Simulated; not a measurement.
# Timings for AsSe3: PBE, PBE0 and more

AsSe3 has 4 atoms, and is taken here as neutral and with spin multiplicity 2. A run at the PBE0-D4/def2-TZVPD level (225 basis functions) needed 21 s, on 4 threads of an Arm Neoverse V1.

Neighbour distances: Se–Se 2.41 Å, As–Se 2.26 to 2.54 Å. Single points, computed with an electronic-structure code. Settings: def2-TZVPD (225 functions); unrestricted; no search from other starts. Each one ran with 4 threads of an Arm Neoverse V1.

| Method | Energy (hartree) | Wall time | Notes |
| --- | --- | --- | --- |
| PBE-D4 | −9439.20466 | 11 s | started from an earlier run |
| r²SCAN-D4 | −9440.55363 | 23 s | started from an earlier run |
| PBE0-D4 | −9439.47203 | 21 s |  |

No ratio to PBE-D4 is drawn for r²SCAN-D4 or PBE0-D4, because of different settings or a start from an earlier run.

The PBE0-D4 run was launched with `dft run in.yaml --threads 4 --pin off --events-out ev --progress --plain --max-ram 4787MiB`.

Each time is the wall time of a single run on a host shared with other jobs, which makes it rough. The times of the program are those of a development build of December 2026. Results belong to these settings; their convergence is not shown here.
